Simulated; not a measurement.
# CH6FNSn at 4 levels of theory: results, times and hardware

CH6FNSn (SMILES [CH3][Sn-]([NH3+])[F]) has 10 atoms, and is taken here as neutral and with spin multiplicity 1. A run at the CCSD(T)/def2-SVP level (98 basis functions) finished in 8.1 s, on 2 threads of an Arm Neoverse V2. Every run below took under ten seconds.

Neighbour distances include: Sn–F 2.02 Å, Sn–N 2.40 Å, Sn–C 2.21 Å, N–H 1.02 to 1.03 Å. Single points, computed with an electronic-structure code. Settings: core potential. Each run used 2 threads of an Arm Neoverse V2.

| Method | Basis | Energy (hartree) | Correlation energy (hartree) | HOMO–LUMO gap (eV) | Dipole (D) | Wall time | Notes |
| --- | --- | --- | --- | --- | --- | --- | --- |
| PBE0 | def2-TZVPD (224 functions) | −410.55555 | – | 5.10 | 4.19 | 6.3 s | also forces |
| MP2 | def2-TZVPP (227 functions) | −409.72609 | −0.98581 | – | – | 4.2 s | 7 frozen orbitals |
| CCSD(T) | def2-SVP (98 functions) | −409.16914 | −0.67859 | – | – | 8.1 s | 7 frozen orbitals |

No ratio to PBE0/def2-TZVPD is drawn for MP2/def2-TZVPP or CCSD(T)/def2-SVP, since the runs differ in settings.

Another geometry was used too. Neighbour distances include: Sn–F 2.09 Å, Sn–N 2.52 Å, Sn–C 2.28 Å, N–H 1.01 Å. Single point, computed with an electronic-structure code. Settings: def2-SVP (98 functions); no search from other starts; core potential. r²SCAN-D4 took 1.4 s on 2 threads of an Arm Neoverse V2. Result: energy −410.48445 hartree.

The CCSD(T)/def2-SVP run was launched with `dft run input.yaml --threads 2 --pin off --max-ram 4350MiB --events-out events.jsonl --progress --plain --runs-dir runs`.

Each time is the wall time of a single run on a shared host, where other jobs can slow it. The program was a development build of December 2026, and later builds may differ in speed. Unless noted, its times include a search for a lower state from other starts. The results hold for the settings shown, and need not be converged.
